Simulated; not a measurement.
# CLiOSi at 2 levels of theory: results, times and hardware

CLiOSi has 4 atoms, and is taken here with a charge of −1 and with spin multiplicity 3, which need not be its ground state. A run at the CCSD(T)/def2-TZVPPD level (147 basis functions) finished in 56 s, on 2 threads of an Arm Neoverse V2. Every run below took under a minute.

Neighbour distances include: Si–C 1.73 Å, Li–Si 2.95 Å, C–O 1.21 Å, Li–O 2.04 Å. Single points, computed with an electronic-structure code. Settings: unrestricted. Each run used 2 threads of an Arm Neoverse V2.
- PBE0 (def2-TZVPD, 137 functions; also forces): 5.1 s; energy −410.11140 hartree
- CCSD(T) (def2-TZVPPD, 147 functions; 7 frozen orbitals): 56 s; energy −409.70004 hartree, correlation energy −0.56353 hartree

No cost ratio is given, since the runs differ in settings. The highest filled level lies above zero in at least one run, where the extra charge is then held only by the finite basis. ⟨S²⟩ of the unrestricted determinant reaches 2.23, against 2.00 for a pure spin state. The T1 diagnostic reaches 0.048, so coupled cluster is less dependable here than usual.

The CCSD(T)/def2-TZVPPD run was launched with `dft run input.yaml --threads 2 --pin off --max-ram 4350MiB --events-out events.jsonl --progress --plain --runs-dir runs`.

Times are wall-clock times, each measured once on a host shared with other jobs, which makes it rough. The times of the program are those of a development build of December 2026. Unless noted, its times include a search for a lower state from other starts. Results belong to these settings; their convergence is not shown here.
